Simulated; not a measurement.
# How long does CCSD(T) take for CH4ClSn?

CH4ClSn (SMILES [CH3][SnH+][Cl]) has 7 atoms, and is taken here with a charge of +1 and with spin multiplicity 1. A run at the CCSD(T)/def2-TZVPP level (179 basis functions) finished in 65 s, on 2 threads of an Arm Neoverse V2. Every run below took under five minutes.

Neighbour distances: Sn–Cl 2.25 Å, Sn–C 2.10 Å, Sn–H 1.69 Å, C–H 1.09 Å. Single points, run with an electronic-structure code. Settings: def2-TZVPP (179 functions); core potential. Hardware for each run: 2 threads of an Arm Neoverse V2.

| Method | Energy (hartree) | Correlation energy (hartree) | HOMO–LUMO gap (eV) | Wall time | Notes |
| --- | --- | --- | --- | --- | --- |
| PBE-D4 | −714.54022 | – | – | 2.1 s |  |
| r²SCAN-D4 | −714.80963 | – | – | 4.6 s |  |
| B3LYP-D4 | −714.88367 | – | – | 3.0 s |  |
| PBE0-D4 | −714.59268 | – | 5.78 | 3.2 s |  |
| ωB97M-V | −714.68359 | – | – | 9.5 s |  |
| CCSD(T) | −713.56391 | −0.71924 | – | 65 s | 10 frozen orbitals |

With matching settings and hardware, r²SCAN-D4 took about 2.2 times as long as PBE-D4, ωB97M-V about 4.6 times and CCSD(T) about 32 times.

The CCSD(T) run was launched with `dft run in.yaml --threads 2 --pin off --events-out ev --progress --plain --max-ram 4352MiB`.

Each time is the wall time of a single run on a shared host, where other jobs can slow it. The program was a development build of December 2026, and later builds may differ in speed. Unless noted, its times include a search for a lower state from other starts. The results hold for the settings shown, and need not be converged.
